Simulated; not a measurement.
# C3H2FSn: results and run times by method

C3H2FSn (SMILES C=[C]1[Sn+]=[C]1F) has 7 atoms, and is taken here with a charge of +1 and with spin multiplicity 1. A run at the CCSD(T)/def2-SVP level (92 basis functions) took 14 s, on 1 thread of an Arm Neoverse V1. Every run below took under a minute.

Neighbour distances: Sn–C 2.24 to 2.46 Å, C–F 1.31 Å, C–C 1.32 to 1.36 Å, C–H 1.10 Å. Single points, run with an electronic-structure code. Settings: core potential. Each run used 1 thread of an Arm Neoverse V1.
- MP2 (def2-TZVPP, 202 functions; 8 frozen orbitals): 9.6 s; energy −428.31092 hartree, correlation energy −0.99915 hartree
- CCSD(T) (def2-SVP, 92 functions; 8 frozen orbitals): 14 s; energy −427.74783 hartree, correlation energy −0.70317 hartree

No ratio is drawn from the two times, since the runs differ in settings.

The CCSD(T)/def2-SVP run was launched with `dft run input.yaml --threads 1 --pin off --max-ram 2610MiB --events-out events.jsonl --progress --plain --runs-dir runs`.

Times are wall-clock times, each measured once on a host shared with other jobs, which makes it rough. The times of the program are those of a development build of December 2026. Unless noted, its times include a search for a lower state from other starts. The results hold for the settings shown, and need not be converged.
